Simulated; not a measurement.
What PBE and r²SCAN cost for HgF2

The system is a crystal of composition HgF2. A relaxation of cell and atoms at the r²SCAN+rVV10 level (3 atoms, 12×12×6 k mesh) finished in 41 s, on 2 threads of an AMD EPYC 7R13 (Zen 3). Every run below took under a minute.

Starting cell: 3 atoms, space group P-3m1, edges of 3.628, 3.628 and 4.333 Å, angles of 90°, 90° and 120°, 16.47 Å³ per atom. Relaxation of cell and atoms, computed with an electronic-structure code. Settings: plane waves to 500 eV with PAW; a 12×12×6 k mesh; no spin polarisation. r²SCAN+rVV10 took 41 s on 2 threads of an AMD EPYC 7R13 (Zen 3). Result: relaxed volume 14.00 Å³/atom, gap 1.11 eV.

Starting cell: 6 atoms, space group P-3m1, edges of 4.452, 4.452 and 5.494 Å, angles of 90°, 90° and 120°, 15.71 Å³ per atom. Relaxation of cell and atoms, computed with an electronic-structure code. Settings: plane waves to 420 eV with PAW; a 3×3×2 k mesh; no spin polarisation. PBE took 12 s on 1 thread of an Intel Xeon Platinum 8488C (Sapphire Rapids). Result: relaxed volume 13.71 Å³/atom, gap 0.47 eV.

The r²SCAN+rVV10 run was launched with:
    dft run input.yaml --threads 2 --pin off --max-ram 29491MiB --backend cpu --events-out ev --progress --plain --runs-dir out

Times are wall-clock times, each measured once on a shared host, where other jobs can slow it. The program was a development build of December 2026, and later builds may differ in speed. Gaps are read on the k mesh, which can miss the band edges. The results hold for the settings shown, and need not be converged.
